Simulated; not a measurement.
# How long does r²SCAN take for ScCu3?

The system is a crystal of composition ScCu3. A relaxation of cell and atoms at the r²SCAN level (4 atoms, 16×16×16 k mesh) needed 4.5 min, on 1 thread of a virtual AMD Turin (Zen 5). Every run below took under five minutes.

Starting cell: 4 atoms, space group I4/mmm, edges of 4.599 Å, angles of 130.1°, 130.1° and 73.3°, 13.91 Å³ per atom. Relaxations of cell and atoms, computed with an electronic-structure code. Settings: a 16×16×16 k mesh; no spin polarisation.

| Method | Basis | Relaxed volume (Å³/atom) | Gap (eV) | Wall time | Hardware |
| --- | --- | --- | --- | --- | --- |
| PBE | PAW, 420 eV | 14.35 | none | 3.5 min | 1 thread, Intel Xeon Platinum 8259CL (Cascade Lake) |
| r²SCAN | PAW, 500 eV | 13.88 | none | 4.5 min | 1 thread, virtual AMD Turin (Zen 5) |

No ratio is drawn from the two times, since the runs differ in hardware and settings.

The r²SCAN run was launched with `dft run input.yaml --threads 1 --pin off --max-ram 3072MiB --backend cpu --events-out ev --progress --plain --runs-dir out`.

Each time is the wall time of a single run on a host shared with other jobs, which makes it rough. The times of the program are those of a development build of December 2026. The results hold for the settings shown, and need not be converged.
